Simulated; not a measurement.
# What LDA and CCSD(T) cost for ZnB2HOI

ZnB2HOI (SMILES I[B]1O[BH][Zn]1) has 6 atoms, and is taken here as neutral and with spin multiplicity 1. A run at the CCSD(T)/def2-TZVPP level (221 basis functions) needed 99 s, on 4 threads of an Intel Xeon at 2.6 GHz. Every run below took under five minutes.

Neighbour distances: B–I 2.13 Å, Zn–B 2.14 Å, B–O 1.38 to 1.39 Å, B–H 1.19 Å. Single points, computed with an electronic-structure code. Settings: core potential. Each one ran with 4 threads of an Intel Xeon at 2.6 GHz.

| Method | Basis | Energy (hartree) | Correlation energy (hartree) | HOMO–LUMO gap (eV) | Dipole (D) | Wall time | Notes |
| --- | --- | --- | --- | --- | --- | --- | --- |
| LDA | def2-TZVPP (221 functions) | −2198.29674 | – | 1.99 | – | 1.1 s |  |
| revPBE-D4 | def2-TZVPP (221 functions) | −2202.58678 | – | 2.05 | – | 1.8 s |  |
| B97M-V | def2-TZVPP (221 functions) | −2202.31330 | – | 2.16 | – | 6.5 s |  |
| r²SCAN-D4 | def2-TZVPP (221 functions) | −2202.71874 | – | 2.36 | 2.06 | 3.8 s | also forces |
| HSE06-D4 | def2-TZVPP (221 functions) | −2202.29223 | – | 2.90 | – | 3.0 s |  |
| PBE0-D4 | def2-TZVPP (221 functions) | −2202.30194 | – | 3.65 | – | 2.8 s |  |
| r²SCAN0-D4 | def2-TZVPP (221 functions) | −2202.63661 | – | 3.87 | – | 4.0 s |  |
| PBE-QIDH | def2-TZVPP (221 functions) | −2201.87310 | – | – | – | 5.5 s | 16 frozen orbitals |
| MP2 | def2-QZVPP (383 functions) | −2201.02624 | −1.65480 | – | – | 17 s | 16 frozen orbitals |
| RPA@PBE | def2-TZVPP (221 functions) | −2201.15990 | −1.92148 | – | – | 4.8 s | 16 frozen orbitals |
| CCSD(T) | def2-TZVPP (221 functions) | −2200.72576 | −1.40202 | – | – | 99 s | 16 frozen orbitals |

On like hardware and at like settings, PBE-QIDH/def2-TZVPP took about 4.8 times as long as LDA/def2-TZVPP, RPA@PBE/def2-TZVPP about 4.2 times and CCSD(T)/def2-TZVPP about 86 times. No ratio to LDA/def2-TZVPP is drawn for r²SCAN-D4/def2-TZVPP or MP2/def2-QZVPP, since the runs differ in settings.

The CCSD(T)/def2-TZVPP run was launched with `dft run in.yaml --threads 4 --pin off --events-out ev --progress --plain --max-ram 10444MiB`.

Each time is the wall time of a single run on a host shared with other jobs, which makes it rough. The program was a development build of December 2026, and later builds may differ in speed. Unless noted, its times include a search for a lower state from other starts. Results belong to these settings; their convergence is not shown here.
